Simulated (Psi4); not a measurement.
# C2H6B at 6 levels of theory: results, times and hardware

C2H6B (SMILES [BH3-]C=C) has 9 atoms, and is taken here with a charge of −1 and with spin multiplicity 3, which need not be its ground state. A run at the CCSD/cc-pVDZ level (72 basis functions) took 34 s in Psi4, on 1 thread of an Intel Xeon Platinum 8259CL (Cascade Lake). Every run below took under a minute.

Neighbour distances: C–C 1.32 Å, B–C 1.62 Å, C–H 1.08 to 1.10 Å, B–H 1.23 Å. Single points, run with Psi4 1.11. Settings: cc-pVDZ (72 functions); unrestricted.
- M06-L: 50 s on 1 thread of an Intel Xeon Platinum 8488C (Sapphire Rapids); energy −104.48275 hartree
- HF: 4.2 s on 1 thread of an Intel Xeon Platinum 8259CL (Cascade Lake); energy −103.73967 hartree
- B3LYP (also forces): 32 s on 1 thread of an Intel Xeon Platinum 8488C (Sapphire Rapids); energy −104.50192 hartree
- PBE0 (also forces): 34 s on 1 thread of an Intel Xeon Platinum 8488C (Sapphire Rapids); energy −104.35663 hartree
- MP2 (3 frozen orbitals): 6.3 s on 1 thread of an Intel Xeon Platinum 8259CL (Cascade Lake); energy −104.08927 hartree, correlation energy −0.34960 hartree
- CCSD (3 frozen orbitals): 34 s on 1 thread of an Intel Xeon Platinum 8259CL (Cascade Lake); energy −104.14371 hartree, correlation energy −0.40404 hartree

On like hardware and at like settings, CCSD took about 5.4 times as long as MP2. The highest filled level lies above zero in at least one run, where the extra charge is then held only by the finite basis. MP2 gives 87 % of the correlation energy of CCSD.

The CCSD run was launched with `psi4 -n 1 calc.inp calc.out`.

Each time is the wall time of a single run on a host shared with other jobs, which makes it rough. The results hold for the settings shown, and need not be converged.
